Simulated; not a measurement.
# Timings for CH8SSi: PBE, CCSD(T) and more

CH8SSi has 11 atoms, and is taken here as neutral and with spin multiplicity 1. A run at the CCSD(T)/def2-TZVPP level (227 basis functions) needed 26 s, on 4 threads of an Intel Xeon Platinum 8488C (Sapphire Rapids).

Neighbour distances include: Si–S 2.54 Å, Si–C 2.15 Å, S–H 1.34 Å, Si–H 1.48 to 1.51 Å. The geometry comes from a search for a transition state. Single points, run with an electronic-structure code. Each one ran with 4 threads of an Intel Xeon Platinum 8488C (Sapphire Rapids).

| Method | Basis | Energy (hartree) | Correlation energy (hartree) | HOMO–LUMO gap (eV) | Wall time | Notes |
| --- | --- | --- | --- | --- | --- | --- |
| LDA | def2-TZVPP (227 functions) | −727.58584 | – | – | 0.70 s |  |
| PBE-D4 | def2-TZVPP (227 functions) | −730.16979 | – | – | 1.1 s |  |
| B97M-V | def2-TZVPP (227 functions) | −730.37358 | – | – | 3.4 s |  |
| r²SCAN-D4 | def2-TZVPP (227 functions) | −730.47093 | – | – | 1.8 s |  |
| HF | STO-3G (31 functions) | −720.60081 | – | – | 0.10 s |  |
| B3LYP-D4 | def2-TZVPP (227 functions) | −730.60966 | – | – | 1.4 s |  |
| PBE0-D4 | def2-TZVPP (227 functions) | −730.23933 | – | 6.07 | 1.5 s |  |
| ωB97M-V | def2-TZVPP (227 functions) | −730.45390 | – | – | 3.4 s |  |
| B2PLYP | def2-TZVPP (227 functions) | −730.24780 | – | – | 2.6 s | 11 frozen orbitals |
| MP2 | def2-QZVPP (437 functions) | −729.51381 | −0.58230 | – | 11 s | 11 frozen orbitals |
| RPA@PBE | def2-TZVPP (227 functions) | −729.84394 | −0.98078 | – | 2.4 s | 11 frozen orbitals |
| CCSD(T) | def2-TZVPP (227 functions) | −729.53045 | −0.62197 | – | 26 s | 11 frozen orbitals |

At the same numerical settings on the same kind of machine, B2PLYP/def2-TZVPP took about 2.4 times as long as PBE-D4/def2-TZVPP, RPA@PBE/def2-TZVPP about 2.1 times and CCSD(T)/def2-TZVPP about 23 times. No ratio to PBE-D4/def2-TZVPP is drawn for MP2/def2-QZVPP, since the runs differ in settings.

The CCSD(T)/def2-TZVPP run was launched with `dft run in.yaml --threads 4 --pin off --events-out ev --progress --plain --max-ram 9574MiB`.

Each time is the wall time of a single run on a shared host, where other jobs can slow it. The times of the program are those of a development build of December 2026. Unless noted, its times include a search for a lower state from other starts. Results belong to these settings; their convergence is not shown here.
